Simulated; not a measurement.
# How long does HSE06 take for Zr4Pb3O11?

The system is a slab of composition Zr4Pb3O11. A run at the HSE06 level (18 atoms, 6×6×1 k mesh) finished in 2.4 min, on 4 threads of an Intel Xeon Platinum 8559C (Emerald Rapids). Every run below took under five minutes.

Cell: 18 atoms, edges of 4.141, 4.141 and 26.423 Å, angles of 90°. Single points with fields on a grid, computed with an electronic-structure code. Settings: plane waves to 420 eV with PAW (an earlier set); no spin polarisation. Hardware for each run: 4 threads of an Intel Xeon Platinum 8559C (Emerald Rapids).

| Method | k mesh | Gap (eV) | Wall time | Notes |
| --- | --- | --- | --- | --- |
| PBEsol | 10×10×1 | 2.51 | 24 s | also forces |
| HSE06 | 6×6×1 | 3.81 | 2.4 min |  |

No ratio is drawn from the two times, since the runs differ in settings.

Another structure of this composition, at the start: 18 atoms, edges of 4.148, 4.148 and 26.444 Å, angles of 90°. Relaxation of the atoms, computed with an electronic-structure code. Settings: plane waves to 500 eV with PAW (an earlier set); a 5×5×1 k mesh; no spin polarisation. r²SCAN+rVV10 took 93 s on 4 threads of an Intel Xeon Platinum 8488C (Sapphire Rapids). Result: gap 3.31 eV.

The HSE06 run was launched with `dft run input.yaml --threads 4 --pin off --max-ram 10240MiB --backend cpu --events-out ev --progress --plain --runs-dir out`.

Each time is the wall time of a single run on a shared host, where other jobs can slow it. The program was a development build of December 2026, and later builds may differ in speed. Gaps lie between the cell's highest filled and lowest empty level on the k mesh. Results belong to these settings; their convergence is not shown here.
